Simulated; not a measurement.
# Timings for CH4Na2Si: HF and r²SCAN

CH4Na2Si has 8 atoms, and is taken here as neutral and with spin multiplicity 1. A run at the r²SCAN-D4/def2-SVP level (82 basis functions) needed 9.7 s, on 2 threads of an Intel Xeon at 2.5 GHz (Skylake/Cascade Lake).

Neighbour distances include: Na–Si 2.87 to 2.94 Å, Na–Na 2.97 Å, Si–C 1.72 Å, Na–C 2.43 to 2.61 Å. No bond of normal length joins CH2Na2Si, H and H, which come within 0.80 Å. Single points, run with an electronic-structure code. Each run used 2 threads of an Intel Xeon at 2.5 GHz (Skylake/Cascade Lake).
- r²SCAN-D4 (def2-SVP, 82 functions; no search from other starts): 9.7 s; energy −654.10547 hartree
- HF (STO-3G, 36 functions): 2.1 s; energy −644.73968 hartree

No ratio is drawn from the two times, since the runs differ in settings. A busy host probably lengthened the runs of r²SCAN-D4/def2-SVP and HF/STO-3G.

The r²SCAN-D4/def2-SVP run was launched with `dft run input.yaml --threads 2 --pin off --max-ram 4350MiB --events-out events.jsonl --progress --plain --runs-dir runs`.

Each time is the wall time of a single run on a host shared with other jobs, which makes it rough. The times of the program are those of a development build of December 2026. Unless noted, its times include a search for a lower state from other starts. Results belong to these settings; their convergence is not shown here.
